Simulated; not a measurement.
# C5H8AlFO3 at 11 levels of theory: results, times and hardware

C5H8AlFO3 (SMILES CC1=CC(C)=[O+][Al-]([OH])([F])[O]1) has 18 atoms, and is taken here as neutral and with spin multiplicity 1. A run at the CCSD(T)/def2-TZVPP level (433 basis functions) needed 55 s, on one NVIDIA H100 GPU and 4 threads of an AMD EPYC 7R13 (Zen 3). Every run below took under a minute.

Neighbour distances include: Al–F 1.65 Å, Al–O 1.69 to 1.81 Å, C–O 1.28 Å, C–C 1.39 to 1.49 Å. Single points, computed with an electronic-structure code. Each one ran with one NVIDIA H100 GPU and 4 threads of an AMD EPYC 7R13 (Zen 3).

| Method | Basis | Energy (hartree) | Correlation energy (hartree) | HOMO–LUMO gap (eV) | Dipole (D) | Wall time | Notes |
| --- | --- | --- | --- | --- | --- | --- | --- |
| BLYP-D4 | def2-TZVPP (433 functions) | −763.68557 | – | 3.50 | – | 4.6 s |  |
| revPBE-D4 | def2-TZVPP (433 functions) | −763.59677 | – | 3.52 | – | 4.3 s |  |
| B97M-V | def2-TZVPP (433 functions) | −763.62836 | – | 3.99 | – | 8.0 s |  |
| r²SCAN-D4 | def2-TZVPP (433 functions) | −763.49760 | – | 3.89 | 6.92 | 6.5 s | also forces |
| HSE06-D4 | def2-TZVPP (433 functions) | −763.07182 | – | 4.75 | – | 8.5 s |  |
| PBE0-D4 | def2-TZVPP (433 functions) | −763.10407 | – | 5.52 | – | 5.0 s |  |
| r²SCANh-D4 | def2-TZVPP (433 functions) | −763.46696 | – | 4.64 | – | 7.5 s |  |
| B2PLYP | def2-TZVPP (433 functions) | −763.29520 | – | – | – | 7.0 s | 14 frozen orbitals |
| MP2 | def2-QZVPP (823 functions) | −762.44217 | −1.97028 | – | – | 14 s | 14 frozen orbitals |
| RPA@PBE | def2-TZVPP (433 functions) | −763.18559 | −2.86283 | – | – | 7.5 s | 14 frozen orbitals |
| CCSD(T) | def2-TZVPP (433 functions) | −762.38259 | −1.94295 | – | – | 55 s | 14 frozen orbitals |

No ratio to BLYP-D4/def2-TZVPP is drawn for the higher levels, because of different settings or a GPU on a shared host.

The CCSD(T)/def2-TZVPP run was launched with `dft run in.yaml --threads 4 --pin off --events-out ev --progress --plain --max-ram 66560MiB --backend cuda --devices 0, --max-vram 37GiB`.

Each time is the wall time of a single run on a shared host, where other jobs can slow it. Other jobs may have used the GPU too. The times of the program are those of a development build of December 2026. Unless noted, its times include a search for a lower state from other starts. The results hold for the settings shown, and need not be converged.
